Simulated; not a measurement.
# What PBE and CCSD(T) cost for C2H2F2N

C2H2F2N has 7 atoms, and is taken here with a charge of −1 and with spin multiplicity 1. A run at the CCSD(T)/def2-TZVPPD level (225 basis functions) finished in 66 s, on 4 threads of a virtual AMD Turin.

Neighbour distances: C–F 1.37 Å, C–N 1.17 Å, C–H 1.09 to 1.10 Å. No bond of normal length joins CH2F2 and CN, which come within 2.27 Å. Single points, run with an electronic-structure code. Each one ran with 4 threads of a virtual AMD Turin.

| Method | Basis | Energy (hartree) | Correlation energy (hartree) | HOMO–LUMO gap (eV) | Wall time | Notes |
| --- | --- | --- | --- | --- | --- | --- |
| LDA | def2-TZVPPD (225 functions) | −329.57002 | – | – | 1.2 s |  |
| PBE-D4 | def2-TZVPPD (225 functions) | −331.65463 | – | – | 1.6 s |  |
| B97M-V | def2-TZVPPD (225 functions) | −331.91792 | – | – | 3.7 s |  |
| r²SCAN-D4 | def2-TZVPPD (225 functions) | −331.84056 | – | – | 2.1 s |  |
| HF | STO-3G (27 functions) | −325.58093 | – | – | 0.20 s |  |
| B3LYP-D4 | def2-TZVPPD (225 functions) | −332.01649 | – | – | 1.9 s |  |
| PBE0-D4 | def2-TZVPPD (225 functions) | −331.65281 | – | 5.64 | 1.9 s |  |
| ωB97M-V | def2-TZVPPD (225 functions) | −331.91474 | – | – | 3.5 s |  |
| B2PLYP | def2-TZVPPD (225 functions) | −331.79793 | – | – | 3.5 s | 5 frozen orbitals |
| MP2 | def2-QZVPPD (387 functions) | −331.48110 | −1.09984 | – | 8.5 s | 5 frozen orbitals |
| RPA@PBE | def2-TZVPPD (225 functions) | −331.87960 | −1.56794 | – | 3.2 s | 5 frozen orbitals |
| CCSD(T) | def2-TZVPPD (225 functions) | −331.44265 | −1.07482 | – | 66 s | 5 frozen orbitals |

With matching settings and hardware, B2PLYP/def2-TZVPPD took about 2.2 times as long as PBE-D4/def2-TZVPPD, RPA@PBE/def2-TZVPPD about 2.1 times and CCSD(T)/def2-TZVPPD about 42 times. No ratio to PBE-D4/def2-TZVPPD is drawn for MP2/def2-QZVPPD, since the runs differ in settings.

The CCSD(T)/def2-TZVPPD run was launched with `dft run in.yaml --threads 4 --pin off --events-out ev --progress --plain --max-ram 9574MiB`.

Each time is the wall time of a single run on a shared host, where other jobs can slow it. The times of the program are those of a development build of December 2026. Unless noted, its times include a search for a lower state from other starts. Results belong to these settings; their convergence is not shown here.
